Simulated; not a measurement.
# Si2H4S2 at 11 levels of theory: results, times and hardware

Si2H4S2 has 8 atoms, and is taken here as neutral and with spin multiplicity 1. A run at the CCSD(T)/def2-TZVPP level (224 basis functions) finished in 48 s, on 4 threads of an Arm Neoverse V1, building on an earlier run. Every run below took under a minute.

Neighbour distances: Si–S 2.16 Å, Si–H 1.49 Å. Single points, run with an electronic-structure code. Settings: no search from other starts. Hardware for each run: 4 threads of an Arm Neoverse V1.

| Method | Basis | Energy (hartree) | Correlation energy (hartree) | HOMO–LUMO gap (eV) | Wall time | Notes |
| --- | --- | --- | --- | --- | --- | --- |
| BLYP-D4 | def2-TZVP (172 functions) | −1377.92529 | – | 4.59 | 1.5 s | started from an earlier run |
| PBE-D4 | def2-TZVP (172 functions) | −1377.29156 | – | 4.56 | 1.5 s | started from an earlier run |
| r²SCAN-D4 | def2-TZVP (172 functions) | −1377.82477 | – | 5.18 | 3.4 s | started from an earlier run |
| HF | STO-3G (40 functions) | −1359.97515 | – | 15.95 | 0.15 s |  |
| BHLYP-D4 | def2-TZVP (172 functions) | −1377.93670 | – | 8.62 | 2.3 s | started from an earlier run |
| PBE0-D4 | def2-TZVP (172 functions) | −1377.41653 | – | 6.60 | 2.1 s | started from an earlier run |
| ωB97M-V | def2-TZVP (172 functions) | −1377.83926 | – | 10.52 | 7.0 s | started from an earlier run |
| PBE-QIDH | def2-TZVP (172 functions) | −1377.06111 | – | – | 3.4 s | 20 frozen orbitals; started from an earlier run |
| MP2 | def2-TZVP (172 functions) | −1375.97914 | −0.56397 | – | 1.6 s | 20 frozen orbitals; started from an earlier run |
| RPA@PBE | def2-TZVP (172 functions) | −1376.35411 | −0.99822 | – | 3.0 s | 20 frozen orbitals; started from an earlier run |
| CCSD(T) | def2-TZVPP (224 functions) | −1376.08553 | −0.66948 | – | 48 s | 20 frozen orbitals; started from an earlier run |

No ratio to PBE-D4/def2-TZVP is drawn for the higher levels, because of different settings or a start from an earlier run.

The CCSD(T)/def2-TZVPP run was launched with `dft run in.yaml --threads 4 --pin off --events-out ev --progress --plain --max-ram 3916MiB`.

Times are wall-clock times, each measured once on a shared host, where other jobs can slow it. The times of the program are those of a development build of December 2026. The results hold for the settings shown, and need not be converged.
